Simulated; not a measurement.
# TaS3: results and run times by method

The system is a periodic cell of composition TaS3. A relaxation of cell and atoms at the r²SCAN level (24 atoms, 2×2×2 k mesh) took 2.4 min, on 6 threads of an Intel Xeon Platinum 8375C (Ice Lake).

Starting cell: 24 atoms, space group C2/m, edges of 10.089, 10.089 and 15.200 Å, angles of 112.1°, 112.1° and 19.1°, 19.46 Å³ per atom. Relaxations of cell and atoms, run with an electronic-structure code. Settings: no spin polarisation.
- PBE (plane waves to 420 eV with PAW; 6×6×2 mesh): 97 s on 4 threads of an Intel Xeon 6975P-C (Granite Rapids); relaxed volume 21.39 Å³/atom, no gap
- r²SCAN (plane waves to 500 eV with PAW (an earlier set); 2×2×2 mesh): 2.4 min on 6 threads of an Intel Xeon Platinum 8375C (Ice Lake); relaxed volume 20.73 Å³/atom, no gap

No ratio is drawn from the two times, since the runs differ in hardware and settings.

The r²SCAN run was launched with `dft run input.yaml --threads 6 --pin off --max-ram 14336MiB --backend cpu --events-out ev --progress --plain --runs-dir out`.

Each time is the wall time of a single run on a shared host, where other jobs can slow it. The times of the program are those of a development build of December 2026. The 2×2×2 mesh is coarse, and a denser one would cost more. Results belong to these settings; their convergence is not shown here.
